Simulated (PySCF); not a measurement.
# C2H7AlOSi: results and run times by method

C2H7AlOSi has 12 atoms, and is taken here as neutral and with spin multiplicity 1. An NMR calculation at the B3LYP/pcSseg-2 level (292 basis functions) finished in 40 s in PySCF, on 1 thread of an Arm Neoverse V1. Every run below took under five minutes.

Neighbour distances include: Al–Si 2.84 Å, Si–O 1.67 Å, Al–O 1.73 Å, Si–C 1.90 Å. NMR calculations, computed with PySCF 2.14.0 (with in-house routines). Settings: pcSseg-2 (292 functions); density fitting. Each run used 1 thread of an Arm Neoverse V1.
- BP86: 60 s; mean C shielding 170.2 ppm, mean H shielding 28.49 ppm, HOMO–LUMO gap 4.77 eV
- PBE: 57 s; mean C shielding 170.5 ppm, mean H shielding 28.42 ppm, HOMO–LUMO gap 4.71 eV
- B3LYP: 40 s; mean C shielding 171.2 ppm, mean H shielding 28.82 ppm, HOMO–LUMO gap 6.25 eV
- PBE0: 34 s; mean C shielding 177.2 ppm, mean H shielding 28.66 ppm, HOMO–LUMO gap 6.67 eV
- ωB97X-D: 47 s; mean C shielding 178.2 ppm, mean H shielding 28.85 ppm, HOMO–LUMO gap 10.13 eV

With matching settings and hardware, B3LYP took about 0.67 times as long as BP86. A ratio under one can come from fewer iterations or a quieter host. No ratio to BP86 is drawn for PBE0 or ωB97X-D, because of possibly different loads on the hosts.

Each time is the wall time of a single run on a shared host, where other jobs can slow it. The results hold for the settings shown, and need not be converged.
